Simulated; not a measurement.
# CH5AlOTe: results and run times by method

CH5AlOTe (SMILES C1[O][AlH2-][TeH+]1) has 9 atoms, and is taken here as neutral and with spin multiplicity 1. A run at the r²SCAN-D4/def2-SVP level (97 basis functions) finished in 1.4 s, on 2 threads of an Intel Xeon 6975P-C (Granite Rapids).

Neighbour distances include: Al–Te 2.91 Å, C–Te 2.19 Å, Al–O 1.69 Å, C–O 1.38 Å. Single points, run with an electronic-structure code. Hardware for each run: 2 threads of an Intel Xeon 6975P-C (Granite Rapids).

| Method | Basis | Energy (hartree) | HOMO–LUMO gap (eV) | Wall time | Notes |
| --- | --- | --- | --- | --- | --- |
| r²SCAN-D4 | def2-SVP (97 functions) | −626.63968 | 4.49 | 1.4 s | no search from other starts; core potential |
| HF | STO-3G (51 functions) | −6900.32109 | – | 0.46 s |  |

No cost ratio is given, since the runs differ in settings.

The r²SCAN-D4/def2-SVP run was launched with `dft run input.yaml --threads 2 --pin off --max-ram 4350MiB --events-out events.jsonl --progress --plain --runs-dir runs`.

Each time is the wall time of a single run on a host shared with other jobs, which makes it rough. The times of the program are those of a development build of December 2026. Unless noted, its times include a search for a lower state from other starts. Results belong to these settings; their convergence is not shown here.
